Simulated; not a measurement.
What PBE and CCSD(T) cost for C7H4NO

C7H4NO has 13 atoms, and is taken here as neutral and with spin multiplicity 2. A run at the CCSD(T)/aug-cc-pVDZ level (234 basis functions) finished in 7.8 min, on 8 threads of an Intel Xeon Platinum 8488C (Sapphire Rapids). Every run below took under ten minutes.

Neighbour distances: C–O 1.24 Å, C–N 1.15 Å, C–C 1.36 to 1.45 Å, C–H 1.08 Å. Single points, run with an electronic-structure code. Settings: unrestricted.

Method   Basis                        Energy (hartree)  Correlation energy (hartree)  Wall time  Hardware
LDA      def2-TZVPD (372 functions)   −395.78350        –                             23 s       4 threads, Arm Neoverse V1
PBE      def2-TZVPD (372 functions)   −398.74215        –                             31 s       4 threads, Arm Neoverse V1
r²SCAN   def2-TZVPD (372 functions)   −399.00196        –                             65 s       4 threads, Arm Neoverse V1
HF       def2-TZVPD (372 functions)   −396.85108        –                             71 s       4 threads, Arm Neoverse V1
B3LYP    def2-TZVPD (372 functions)   −399.22432        –                             49 s       4 threads, Arm Neoverse V1
ωB97M-V  def2-TZVPD (372 functions)   −399.08828        –                             2.4 min    4 threads, Arm Neoverse V1
ωB97X-V  def2-TZVPD (372 functions)   −399.09472        –                             2.0 min    4 threads, Arm Neoverse V1
MP2      aug-cc-pVTZ (497 functions)  −398.25813        −1.41656                      86 s       8 threads, Intel Xeon Platinum 8488C (Sapphire Rapids)
CCSD(T)  aug-cc-pVDZ (234 functions)  −398.07141        −1.31770                      7.8 min    8 threads, Intel Xeon Platinum 8488C (Sapphire Rapids)

No ratio to PBE/def2-TZVPD is drawn for the higher levels, because of different hardware or settings or searches for a lower state. ⟨S²⟩ of the unrestricted determinant reaches 1.48, against 0.75 for a pure spin state.

The CCSD(T)/aug-cc-pVDZ run was launched with:
    dft run input.yaml --threads 8 --pin off --max-ram 24576MiB --backend cpu --events-out ev --progress --plain --runs-dir out

Times are wall-clock times, each measured once on a shared host, where other jobs can slow it. The times of the program are those of a development build of December 2026. Unless noted, its times include a search for a lower state from other starts. The results hold for the settings shown, and need not be converged.
